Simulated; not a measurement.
# Timings for Ca26HF54: PBE and r²SCAN

The system is a supercell of composition Ca26HF54. A run at the r²SCAN level (81 atoms, 1×1×1 k mesh) finished in 59 s, on 8 threads of an Arm Neoverse V2.

Cell: 81 atoms, edges of 11.692 Å, angles of 60°, 13.95 Å³ per atom. Single points with forces, run with an electronic-structure code. Settings: a 1×1×1 k mesh; spin-polarised; total moment held. Each run used 8 threads of an Arm Neoverse V2.
- PBE (plane waves to 420 eV with PAW (an earlier set); started from an earlier run): 20 s; gap 0.04 eV, largest force 0.021 eV/Å, net moment 1.00 μB
- r²SCAN (plane waves to 500 eV with PAW (an earlier set)): 59 s; gap 0.06 eV, largest force 0.151 eV/Å, net moment 1.00 μB

No ratio is drawn from the two times, since the runs differ in settings.

The r²SCAN run was launched with `dft run input.yaml --threads 8 --pin off --max-ram 19783MiB --backend cpu --events-out ev --progress --plain --runs-dir out`.

Each time is the wall time of a single run on a shared host, where other jobs can slow it. The times of the program are those of a development build of December 2026. With spin, its times can include a search for a lower state. Gaps lie between the cell's highest filled and lowest empty level on the k mesh. The results hold for the settings shown, and need not be converged.
